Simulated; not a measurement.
# GePH7 at 2 levels of theory: results, times and hardware

GePH7 has 9 atoms, and is taken here as neutral and with spin multiplicity 1. A geometry optimisation at the B3LYP-D4/def2-SVP level (85 basis functions) finished in 25 s, on 2 threads of an Arm Neoverse V1. Every run below took under a minute.

Neighbour distances at the start: Ge–P 2.29 Å, Ge–H 1.54 to 1.55 Å, P–H 1.43 Å, H–H 0.72 Å. No bond of normal length joins GePH5 and H2, which come within 2.05 Å. Geometry optimisation, run with an electronic-structure code. Settings: def2-SVP (85 functions). B3LYP-D4 took 25 s on 2 threads of an Arm Neoverse V1. Result: energy −2422.23360 hartree, dipole 0.74 D.

Neighbour distances at the start: Ge–P 2.29 Å, Ge–H 1.55 to 1.56 Å, P–H 1.44 to 1.45 Å, H–H 0.72 Å. No bond of normal length joins GePH5 and H2, which come within 2.03 Å. Geometry optimisation, computed with an electronic-structure code. Settings: def2-SVP (85 functions). revPBE took 46 s on 2 threads of an Arm Neoverse V1. Result: energy −2421.92765 hartree, dipole 0.86 D.

The B3LYP-D4 run was launched with `dft run input.yaml --threads 2 --pin off --max-ram 3072MiB --backend cpu --events-out ev --progress --plain --runs-dir out`.

Times are wall-clock times, each measured once on a shared host, where other jobs can slow it. The times of the program are those of a development build of December 2026. Unless noted, its times include a search for a lower state from other starts. The results hold for the settings shown, and need not be converged.
